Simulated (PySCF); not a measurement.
# How long does PBE0 take for C11H14SSi?

C11H14SSi (SMILES C[Si](C)(C)c1csc2ccccc12) has 27 atoms, and is taken here as neutral and with spin multiplicity 1. A run at the PBE0/6-31G* level (218 basis functions) finished in 24 s in PySCF, on 1 thread of an Arm Neoverse V2.

Neighbour distances: C–S 1.73 to 1.74 Å, Si–C 1.89 to 1.91 Å, C–C 1.35 to 1.44 Å, C–H 1.07 to 1.09 Å. Single point, run with PySCF 2.14.0 (with in-house routines). Settings: 6-31G* (218 functions); density fitting. PBE0 took 24 s on 1 thread of an Arm Neoverse V2. Result: energy −1114.51651 hartree, HOMO–LUMO gap 5.64 eV, dipole 0.99 D.

The geometry is the same as above. NMR calculation, run with PySCF 2.14.0 (with in-house routines). Settings: 6-31G* (218 functions); density fitting. KT3 took 76 s on 1 thread of an Arm Neoverse V2. Result: mean C shielding 109.3 ppm, mean H shielding 29.72 ppm, HOMO–LUMO gap 3.92 eV.

Each time is the wall time of a single run on a host shared with other jobs, which makes it rough. The results hold for the settings shown, and need not be converged.
